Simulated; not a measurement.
FeI2 at 11 levels of theory: results, times and hardware

FeI2 has 3 atoms, and is taken here as neutral and with spin multiplicity 5, which need not be its ground state. A run at the CCSD(T)/def2-SVP level (83 basis functions) needed 30 s, on 2 threads of an Intel Xeon 6975P-C (Granite Rapids), building on an earlier run. Every run below took under a minute.

Neighbour distances: Fe–I 2.48 Å. Single points, run with an electronic-structure code. Settings: unrestricted; no search from other starts; core potential; started from an earlier run. Hardware for each run: 2 threads of an Intel Xeon 6975P-C (Granite Rapids).

Method     Basis                      Energy (hartree)  Correlation energy (hartree)  Wall time  Notes
LDA        def2-TZVP (145 functions)  −1855.95871       –                             11 s
revPBE-D4  def2-TZVP (145 functions)  −1859.23919       –                             8.5 s
r²SCAN-D4  def2-TZVP (145 functions)  −1859.46852       –                             35 s
HF         def2-TZVP (145 functions)  −1855.91167       –                             9.0 s
B3LYP-D4   def2-TZVP (145 functions)  −1859.47899       –                             12 s
HSE06-D4   def2-TZVP (145 functions)  −1859.05051       –                             12 s
PBE0-D4    def2-TZVP (145 functions)  −1859.05942       –                             13 s
B2PLYP     def2-TZVP (145 functions)  −1858.70440       –                             40 s       13 frozen orbitals
MP2        def2-TZVP (145 functions)  −1857.30522       −1.39354                      18 s       13 frozen orbitals
RPA@PBE    def2-TZVP (145 functions)  −1857.66359       −1.89155                      22 s       13 frozen orbitals
CCSD(T)    def2-SVP (83 functions)    −1856.24164       −0.51708                      30 s       13 frozen orbitals

No ratio to LDA/def2-TZVP is drawn for the higher levels, because of different settings or a start from an earlier run.

The CCSD(T)/def2-SVP run was launched with:
    dft run in.yaml --threads 2 --pin off --events-out ev --progress --plain --max-ram 4352MiB

Times are wall-clock times, each measured once on a host shared with other jobs, which makes it rough. The times of the program are those of a development build of December 2026. The results hold for the settings shown, and need not be converged.
